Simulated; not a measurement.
The cost of calculations on C3H5ClGeN2

C3H5ClGeN2 (SMILES Clc1cn[n]([GeH3])c1) has 12 atoms, and is taken here as neutral and with spin multiplicity 1. A run at the CCSD(T)/def2-SVP level (145 basis functions) took 1.9 min, on 2 threads of an Intel Xeon at 2.5 GHz (Skylake/Cascade Lake).

Neighbour distances include: Ge–N 1.89 Å, C–Cl 1.73 Å, N–N 1.35 Å, C–N 1.33 to 1.37 Å. Single points, computed with an electronic-structure code. Each one ran with 2 threads of an Intel Xeon at 2.5 GHz (Skylake/Cascade Lake).

Method   Basis                       Energy (hartree)  Correlation energy (hartree)  Wall time  Notes
MP2      def2-TZVPP (315 functions)  −2761.66595       −1.32710                      54 s       19 frozen orbitals
CCSD(T)  def2-SVP (145 functions)    −2760.82517       −1.16373                      1.9 min    19 frozen orbitals

No ratio is drawn from the two times, since the runs differ in settings.

Another geometry was used too. Neighbour distances include: Ge–N 1.84 Å, C–Cl 1.71 Å, N–N 1.34 Å, C–N 1.31 to 1.35 Å. Single point, computed with an electronic-structure code. Settings: def2-SVP (145 functions); no search from other starts. r²SCAN-D4 took 5.1 s on 2 threads of an Intel Xeon at 2.5 GHz (Skylake/Cascade Lake). Result: energy −2763.27242 hartree, HOMO–LUMO gap 5.32 eV.

The CCSD(T)/def2-SVP run was launched with:
    dft run input.yaml --threads 2 --pin off --max-ram 5220MiB --events-out events.jsonl --progress --plain --runs-dir runs

Times are wall-clock times, each measured once on a host shared with other jobs, which makes it rough. The program was a development build of December 2026, and later builds may differ in speed. Unless noted, its times include a search for a lower state from other starts. The results hold for the settings shown, and need not be converged.
